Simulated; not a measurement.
# CH3MgTe at 6 levels of theory: results, times and hardware

CH3MgTe has 6 atoms, and is taken here with a charge of +1 and with spin multiplicity 1. A run at the CCSD(T)/def2-TZVPP level (155 basis functions) finished in 64 s, on 2 threads of an Arm Neoverse V1. Every run below took under five minutes.

Neighbour distances: Mg–Te 2.90 Å, Mg–C 2.11 Å, Te–H 1.66 Å, C–H 1.11 Å. Single points, computed with an electronic-structure code. Settings: def2-TZVPP (155 functions); core potential. Each run used 2 threads of an Arm Neoverse V1.

| Method | Energy (hartree) | Correlation energy (hartree) | HOMO–LUMO gap (eV) | Wall time | Notes |
| --- | --- | --- | --- | --- | --- |
| PBE-D4 | −507.41549 | – | – | 2.7 s |  |
| r²SCAN-D4 | −507.64938 | – | – | 4.1 s |  |
| B3LYP-D4 | −507.72492 | – | – | 3.0 s |  |
| PBE0-D4 | −507.45464 | – | 2.53 | 2.1 s |  |
| ωB97M-V | −507.53742 | – | – | 12 s |  |
| CCSD(T) | −506.68092 | −0.82512 | – | 64 s | 6 frozen orbitals |

At the same numerical settings on the same kind of machine, r²SCAN-D4 took about 1.5 times as long as PBE-D4, ωB97M-V about 4.5 times and CCSD(T) about 24 times.

The CCSD(T) run was launched with `dft run in.yaml --threads 2 --pin off --events-out ev --progress --plain --max-ram 4352MiB`.

Each time is the wall time of a single run on a host shared with other jobs, which makes it rough. The program was a development build of December 2026, and later builds may differ in speed. Unless noted, its times include a search for a lower state from other starts. Results belong to these settings; their convergence is not shown here.
